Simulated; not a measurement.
# Timings for LuAg3Te3: PBE and r²SCAN

The system is a crystal of composition LuAg3Te3. A run at the r²SCAN level (7 atoms, 6×6×6 k mesh) finished in 61 s, on 1 thread of an Arm Neoverse V1. Every run below took under five minutes.

Cell: 7 atoms, space group P6/mmm, edges of 5.827, 5.827 and 5.947 Å, angles of 90°, 90° and 120°, 24.98 Å³ per atom. Single points with forces and stress, run with an electronic-structure code. Settings: no spin polarisation. Each one ran with 1 thread of an Arm Neoverse V1.

| Method | Basis | k mesh | Gap (eV) | Pressure (GPa) | Wall time |
| --- | --- | --- | --- | --- | --- |
| PBE | PAW, 420 eV | 6×6×4 | none | 0.0 | 24 s |
| r²SCAN | PAW, 500 eV | 6×6×6 | none | −0.8 | 61 s |

No ratio is drawn from the two times, since the runs differ in settings.

The r²SCAN run was launched with `dft run input.yaml --threads 1 --pin off --max-ram 2560MiB --backend cpu --events-out ev --progress --plain --runs-dir out`.

Times are wall-clock times, each measured once on a shared host, where other jobs can slow it. The times of the program are those of a development build of December 2026. Results belong to these settings; their convergence is not shown here.
